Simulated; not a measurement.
FeN at 2 levels of theory: results, times and hardware

The system is a crystal of composition FeN. A run at the r²SCAN level (4 atoms, 6×6×4 k mesh) needed 11 s, on 2 threads of a virtual AMD Turin (Zen 5).

Starting cell: 4 atoms, space group P6_3mc, edges of 3.324, 3.324 and 5.415 Å, angles of 90°, 90° and 120°, 12.95 Å³ per atom. Relaxation of cell and atoms, run with an electronic-structure code. Further output: populations. Settings: plane waves to 420 eV with PAW; a 6×6×4 k mesh; spin-polarised. PBE took 19 s on 2 threads of an Intel Xeon 6975P-C (Granite Rapids). Result: relaxed volume 9.51 Å³/atom, no gap.

Another cell: 4 atoms, space group P6_3mc, edges of 3.287, 3.287 and 5.354 Å, angles of 90°, 90° and 120°, 12.53 Å³ per atom. Single point with forces, stress and populations, run with an electronic-structure code. Settings: plane waves to 500 eV with PAW; a 6×6×4 k mesh; spin-polarised. r²SCAN took 11 s on 2 threads of a virtual AMD Turin (Zen 5). Result: no gap, pressure −11.7 GPa, largest force 0.050 eV/Å, net moment 8.56 μB.

The r²SCAN run was launched with:
    dft run input.yaml --threads 2 --pin off --max-ram 5120MiB --backend cpu --events-out ev --progress --plain --runs-dir out

Times are wall-clock times, each measured once on a host shared with other jobs, which makes it rough. The program was a development build of December 2026, and later builds may differ in speed. With spin, its times can include a search for a lower state. Some runs may not have reached the lowest state. The results hold for the settings shown, and need not be converged.
